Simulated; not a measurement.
# The cost of calculations on MgB16N18

The system is a supercell of composition MgB16N18 with a charge of −4 per cell. A run at the HSE06 level (35 atoms, 1×1×1 shifted k mesh) took 11 s, on one NVIDIA H100 GPU and 2 threads of an AMD EPYC 7R13 (Zen 3). Every run below took under a minute.

Cell: 35 atoms, edges of 7.465, 7.465 and 6.495 Å, angles of 90°, 90° and 120°, 8.96 Å³ per atom. Single points with forces, run with an electronic-structure code. Settings: no spin polarisation. Each one ran with one NVIDIA H100 GPU and 2 threads of an AMD EPYC 7R13 (Zen 3).

| Method | Basis | k mesh | Gap (eV) | Largest force (eV/Å) | Wall time |
| --- | --- | --- | --- | --- | --- |
| LDA | PAW (an earlier set), 420 eV | 1×1×1 shifted | 2.54 | 0.417 | 4.6 s |
| PBE | PAW (an earlier set), 420 eV | 2×2×2 shifted | 2.26 | 0.286 | 7.1 s |
| r²SCAN | PAW (an earlier set), 500 eV | 1×1×1 shifted | 3.11 | 0.239 | 3.4 s |
| HSE06 | PAW (an earlier set), 420 eV | 1×1×1 shifted | 4.00 | 0.340 | 11 s |

No ratio to PBE is drawn for r²SCAN or HSE06, since the runs differ in settings. From LDA to HSE06 the gap goes from 2.54 to 4.00 eV.

Times are wall-clock times, each measured once on a host shared with other jobs, which makes it rough. Other jobs may have used the GPU too. The program was a development build of December 2026, and later builds may differ in speed. Gaps lie between the cell's highest filled and lowest empty level on the k mesh. The 1×1×1 mesh is coarse, and a denser one would cost more. Results belong to these settings; their convergence is not shown here.
